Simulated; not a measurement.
# Timings for C3H6B2N2: r²SCAN, CCSD(T) and more

C3H6B2N2 (SMILES Bc1ccn(B)n1) has 13 atoms, and is taken here as neutral and with spin multiplicity 1. A run at the CCSD(T)/def2-SVP level (128 basis functions) took 56 s, on 2 threads of an AMD EPYC (Zen 3).

Neighbour distances include: N–N 1.36 Å, C–N 1.33 to 1.39 Å, C–C 1.36 to 1.45 Å, B–N 1.43 Å. Single points, run with an electronic-structure code. Each one ran with 2 threads of an AMD EPYC (Zen 3).
- MP2 (def2-TZVPP, 301 functions; 7 frozen orbitals): 32 s; energy −276.50846 hartree, correlation energy −1.06923 hartree
- CCSD(T) (def2-SVP, 128 functions; 7 frozen orbitals): 56 s; energy −276.09507 hartree, correlation energy −0.96252 hartree

No ratio is drawn from the two times, since the runs differ in settings.

Another geometry was used too. Neighbour distances include: N–N 1.34 Å, C–N 1.32 to 1.38 Å, C–C 1.36 to 1.44 Å, B–N 1.42 Å. Single point, run with an electronic-structure code. Settings: def2-SVP (128 functions); no search from other starts. r²SCAN-D4 took 6.3 s on 2 threads of an AMD EPYC (Zen 3). Result: energy −276.72800 hartree, HOMO–LUMO gap 3.82 eV.

The CCSD(T)/def2-SVP run was launched with `dft run input.yaml --threads 2 --pin off --max-ram 5220MiB --events-out events.jsonl --progress --plain --runs-dir runs`.

Times are wall-clock times, each measured once on a shared host, where other jobs can slow it. The program was a development build of December 2026, and later builds may differ in speed. Unless noted, its times include a search for a lower state from other starts. Results belong to these settings; their convergence is not shown here.
